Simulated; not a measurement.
# How long does CCSD(T) take for CH8GeO2Si?

CH8GeO2Si (SMILES [CH3][Ge]([OH])([OH])[SiH3]) has 13 atoms, and is taken here as neutral and with spin multiplicity 1. A run at the CCSD(T)/def2-TZVPP level (295 basis functions) took 5.5 s, on one NVIDIA H100 GPU and 2 threads of an AMD EPYC 7R13 (Zen 3). Every run below took under ten seconds.

Neighbour distances include: Ge–Si 2.39 Å, Ge–O 1.79 Å, Ge–C 1.94 Å, Si–H 1.49 Å. Single points, run with an electronic-structure code. Each run used one NVIDIA H100 GPU and 2 threads of an AMD EPYC 7R13 (Zen 3).

| Method | Basis | Energy (hartree) | Correlation energy (hartree) | HOMO–LUMO gap (eV) | Dipole (D) | Wall time | Notes |
| --- | --- | --- | --- | --- | --- | --- | --- |
| PBE-D4 | def2-TZVPP (295 functions) | −2559.34411 | – | 5.77 | 0.57 | 7.0 s | also forces |
| r²SCAN-D4 | def2-TZVPP (295 functions) | −2559.89281 | – | 6.37 | 0.57 | 2.4 s | also forces |
| B3LYP-D4 | def2-TZVPP (295 functions) | −2560.11507 | – | 7.46 | 0.57 | 3.1 s | also forces |
| PBE0-D4 | def2-TZVPP (295 functions) | −2559.43559 | – | 7.90 | – | 2.8 s |  |
| ωB97X-V | def2-TZVPP (295 functions) | −2559.72781 | – | 12.17 | – | 2.7 s |  |
| B2PLYP | def2-TZVPP (295 functions) | −2559.39864 | – | – | – | 3.3 s | 17 frozen orbitals |
| MP2 | def2-QZVPP (570 functions) | −2558.14773 | −1.37202 | – | – | 5.5 s | 17 frozen orbitals |
| CCSD(T) | def2-TZVPP (295 functions) | −2557.84139 | −1.12582 | – | – | 5.5 s | 17 frozen orbitals |

No ratio to PBE-D4/def2-TZVPP is drawn for the higher levels, because of different settings or a GPU on a shared host. A busy host probably lengthened the run of PBE-D4/def2-TZVPP.

The CCSD(T)/def2-TZVPP run was launched with `dft run in.yaml --threads 2 --pin off --events-out ev --progress --plain --max-ram 22528MiB --backend cuda --devices 0, --max-vram 18GiB`.

Times are wall-clock times, each measured once on a host shared with other jobs, which makes it rough. Other jobs may have used the GPU too. The times of the program are those of a development build of December 2026. Unless noted, its times include a search for a lower state from other starts. The results hold for the settings shown, and need not be converged.
